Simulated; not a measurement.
# What ωB97X and B2GP-PLYP cost for C2H5NOSn

C2H5NOSn has 10 atoms, and is taken here as neutral and with spin multiplicity 3, which need not be its ground state. A run at the B2GP-PLYP/def2-SVPD level (155 basis functions) finished in 23 s, on 4 threads of an Arm Neoverse V1. Every run below took under five minutes.

Neighbour distances include: Sn–O 2.09 Å, Sn–N 1.99 Å, Sn–C 2.09 to 2.45 Å, C–O 1.34 Å. Single points, computed with an electronic-structure code. Settings: unrestricted. Hardware for each run: 4 threads of an Arm Neoverse V1.

| Method | Basis | Energy (hartree) | Wall time | Notes |
| --- | --- | --- | --- | --- |
| ωB97X | x2c-TZVPPall (254 functions) | −6385.88401 | 61 s |  |
| B2GP-PLYP | def2-SVPD (155 functions) | −422.56050 | 23 s | 8 frozen orbitals; core potential; also forces |

No ratio is drawn from the two times, since the runs differ in settings.

The B2GP-PLYP/def2-SVPD run was launched with `dft run in.yaml --threads 4 --pin off --events-out ev --progress --plain --max-ram 10444MiB`.

Each time is the wall time of a single run on a host shared with other jobs, which makes it rough. The times of the program are those of a development build of December 2026. Unless noted, its times include a search for a lower state from other starts. The results hold for the settings shown, and need not be converged.
